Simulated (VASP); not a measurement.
# Cr3GaN at 3 levels of theory: results, times and hardware

The system is a crystal of composition Cr3GaN. A relaxation of cell and atoms at the r²SCAN level (5 atoms, 6×6×6 k mesh) finished in 17 min in VASP, with 1 MPI rank on an AMD EPYC (Zen 5).

Starting cell: 5 atoms, space group Pm-3m, edges of 3.829 Å, angles of 90°, 11.23 Å³ per atom. Relaxations of cell and atoms, computed with VASP 6.6.1.

| Method | Basis | k mesh | Relaxed volume (Å³/atom) | Gap (eV) | Net moment (μB) | Wall time | Hardware | Notes |
| --- | --- | --- | --- | --- | --- | --- | --- | --- |
| PBE | PAW (Cr_pv, Ga_d, N), 600 eV | 10×10×10 | 11.16 | none | – | 5.4 min | 1 MPI rank, Intel Xeon Platinum 8375C (Ice Lake) | no spin polarisation |
| PBEsol | PAW (Cr_pv, Ga_d, N), 600 eV | 7×7×7 | 10.77 | none | 0.00 | 2.6 min | 1 MPI rank, Intel Xeon 6975P-C (Granite Rapids) | spin-polarised; also populations |
| r²SCAN | PAW (Cr_pv, Ga_d, N), 660 eV | 6×6×6 | 10.99 | none | 1.26 | 17 min | 1 MPI rank, AMD EPYC (Zen 5) | spin-polarised; also populations |

No ratio to PBE is drawn for r²SCAN, since the runs differ in hardware and settings. The time of r²SCAN includes a first relaxation with PBE, which took 3.0 min.

Each step of the r²SCAN run was launched with `mpirun -np 1 vasp_std > vasp.out`.

Each time is the wall time of a single run on a shared host, where other jobs can slow it. Some runs may not have reached the lowest state. Results belong to these settings; their convergence is not shown here.
